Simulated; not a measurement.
# What PBE and CCSDT(Q) cost for CH3Zr

CH3Zr has 5 atoms, and is taken here as neutral and with spin multiplicity 6, which need not be its ground state. A run at the CCSDT(Q)/def2-SVP level (60 basis functions) took 93 s, on 1 thread of an Intel Xeon 6975P-C (Granite Rapids). Every run below took under five minutes.

Neighbour distances: Zr–C 2.20 Å, C–H 1.10 Å. Single points, computed with an electronic-structure code. Settings: def2-SVP (60 functions); core potential. Each run used 1 thread of an Intel Xeon 6975P-C (Granite Rapids).

| Method | Energy (hartree) | Correlation energy (hartree) | Dipole (D) | Wall time | Notes |
| --- | --- | --- | --- | --- | --- |
| PBE | −86.59915 | – | – | 24 s | unrestricted |
| revPBE | −86.68215 | – | – | 26 s | unrestricted |
| r²SCAN | −86.65567 | – | 3.10 | 47 s | unrestricted; also forces |
| HF | −85.90887 | – | – | 3.4 s | unrestricted |
| B3LYP | −86.66453 | – | – | 11 s | unrestricted |
| PBE0 | −86.59137 | – | 3.00 | 24 s | unrestricted; also forces |
| ωB97M-V | −86.52009 | – | 3.41 | 2.5 min | unrestricted; also forces |
| B2PLYP | −86.42606 | – | – | 21 s | 5 frozen orbitals; unrestricted |
| RPA@PBE | −86.23443 | −0.34474 | – | 20 s | 5 frozen orbitals; unrestricted |
| SC-NEVPT2(11,11) | −86.06113 | – | – | 12 s | frozen core; restricted open-shell |
| CCSD(T) | −86.10143 | −0.19256 | – | 4.5 s | 5 frozen orbitals; unrestricted |
| CCSDT(Q) | −86.10230 | −0.19343 | – | 93 s | 5 frozen orbitals; unrestricted |

No ratio to PBE is drawn for the higher levels, because of different settings or searches for a lower state. CCSDT(Q) lies 0.87 millihartree below CCSD(T).

The CCSDT(Q) run was launched with `dft run in.yaml --threads 1 --pin off --events-out ev --progress --plain --max-ram 2393MiB`.

Times are wall-clock times, each measured once on a shared host, where other jobs can slow it. The times of the program are those of a development build of December 2026. Unless noted, its times include a search for a lower state from other starts. The results hold for the settings shown, and need not be converged.
